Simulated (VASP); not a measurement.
# The cost of calculations on GeP

The system is a crystal of composition GeP. A run at the PBE0 level (2 atoms, 4×4×4 k mesh) took 20 min in VASP, with 1 MPI rank on an Intel Xeon Platinum 8375C (Ice Lake).

Cell: 2 atoms, space group F-43m, edges of 4.048 Å, angles of 60°, 23.46 Å³ per atom. Single points, computed with VASP 6.6.1. Settings: no spin polarisation.

| Method | Basis | k mesh | Gap (eV) | Pressure (GPa) | Wall time | Hardware | Notes |
| --- | --- | --- | --- | --- | --- | --- | --- |
| PBE | PAW (Ge_d, P), 520 eV | 14×14×14 | none | −0.4 | 67 s | 1 MPI rank, Intel Xeon Platinum 8259CL (Cascade Lake) |  |
| PBEsol | PAW (Ge_d, P), 520 eV | 14×14×14 | none | −3.0 | 73 s | 1 MPI rank, Intel Xeon Platinum 8259CL (Cascade Lake) | also fields on a grid |
| r²SCAN | PAW (Ge_d, P), 550 eV | 6×6×6 | none | −2.8 | 26 s | 1 MPI rank, Intel Xeon Platinum 8488C (Sapphire Rapids) | also fields on a grid |

No ratio to PBE is drawn for r²SCAN, since the runs differ in hardware and settings. The time of r²SCAN includes a first step with PBE, which took 6.2 s.

Another cell: 2 atoms, edges of 4.084, 4.070 and 4.018 Å, angles of 59.5°, 60° and 59.6°, 23.46 Å³ per atom. Single point with forces and stress, run with VASP 6.6.1. Settings: plane waves to 410 eV with PAW (Ge_d, P); a 4×4×4 k mesh; no spin polarisation. PBE0 took 20 min with 1 MPI rank on an Intel Xeon Platinum 8375C (Ice Lake). Result: no gap, pressure −5.9 GPa, largest force 0.424 eV/Å.

The time of PBE0 includes a first step with PBE, which took 16 s.

Each step of the PBE0 run was launched with `mpirun -np 1 vasp_std > vasp.out`.

Times are wall-clock times, each measured once on a host shared with other jobs, which makes it rough. The 4×4×4 mesh is coarse, and a denser one would cost more. Results belong to these settings; their convergence is not shown here.
